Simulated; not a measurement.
# Mg2H4: results and run times by method

Mg2H4 has 6 atoms, and is taken here with a charge of −1 and with spin multiplicity 2. A run at the CCSD(T)/def2-TZVPD level (106 basis functions) needed 17 s, on 4 threads of an Arm Neoverse V1, building on an earlier run.

Neighbour distances: Mg–Mg 2.79 Å, Mg–H 1.70 to 1.88 Å. Single points, computed with an electronic-structure code. Settings: def2-TZVPD (106 functions); unrestricted. Hardware for each run: 4 threads of an Arm Neoverse V1.
- PBE-D4 (no search from other starts; started from an earlier run): 1.1 s; energy −402.28072 hartree
- r²SCAN-D4 (no search from other starts; started from an earlier run): 2.6 s; energy −402.48380 hartree
- PBE0-D4: 1.2 s; energy −402.32262 hartree
- CCSD(T) (2 frozen orbitals; no search from other starts; started from an earlier run): 17 s; energy −401.99737 hartree, correlation energy −0.49153 hartree

No ratio to PBE-D4 is drawn for r²SCAN-D4, PBE0-D4 or CCSD(T), because of different settings or a start from an earlier run. The highest filled level lies above zero in at least one run, where the extra charge is then held only by the finite basis.

The CCSD(T) run was launched with `dft run in.yaml --threads 4 --pin off --events-out ev --progress --plain --max-ram 3916MiB`.

Each time is the wall time of a single run on a host shared with other jobs, which makes it rough. The program was a development build of December 2026, and later builds may differ in speed. Unless noted, its times include a search for a lower state from other starts. The results hold for the settings shown, and need not be converged.
